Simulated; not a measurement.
# Timings for BeGa15N16H: PBE, HSE06 and more

The system is a supercell of composition BeGa15N16H with a charge of −1 per cell. A run at the HSE06 level (33 atoms, 1×1×1 shifted k mesh) needed 2.0 min, on 8 threads of an Arm Neoverse V1, building on an earlier run. Every run below took under five minutes.

Cell: 33 atoms, edges of 6.437, 6.437 and 10.487 Å, angles of 90°, 90° and 120°, 11.40 Å³ per atom. Single points with forces, run with an electronic-structure code. Settings: a 1×1×1 shifted k mesh; spin-polarised; total moment held. Each run used 8 threads of an Arm Neoverse V1.
- PBE (plane waves to 550 eV with PAW (an earlier set)): 9.9 s; gap 0.12 eV, largest force 0.020 eV/Å, net moment 1.00 μB
- r²SCAN (plane waves to 500 eV with PAW (an earlier set)): 15 s; gap 0.17 eV, largest force 0.384 eV/Å, net moment 1.00 μB
- HSE06 (plane waves to 420 eV with PAW (an earlier set); started from an earlier run; also populations, field gradients and analysis of states): 2.0 min; gap 0.60 eV, largest force 0.430 eV/Å, net moment 1.00 μB

No ratio to PBE is drawn for r²SCAN or HSE06, since the runs differ in settings. At one k point in this cell, the results of HSE06 may be off.

The HSE06 run was launched with `dft run input.yaml --threads 8 --pin off --max-ram 19783MiB --backend cpu --events-out ev --progress --plain --runs-dir out`.

Each time is the wall time of a single run on a host shared with other jobs, which makes it rough. The program was a development build of December 2026, and later builds may differ in speed. With spin, its times can include a search for a lower state. Gaps lie between the cell's highest filled and lowest empty level on the k mesh. The 1×1×1 mesh is coarse, and a denser one would cost more. The results hold for the settings shown, and need not be converged.
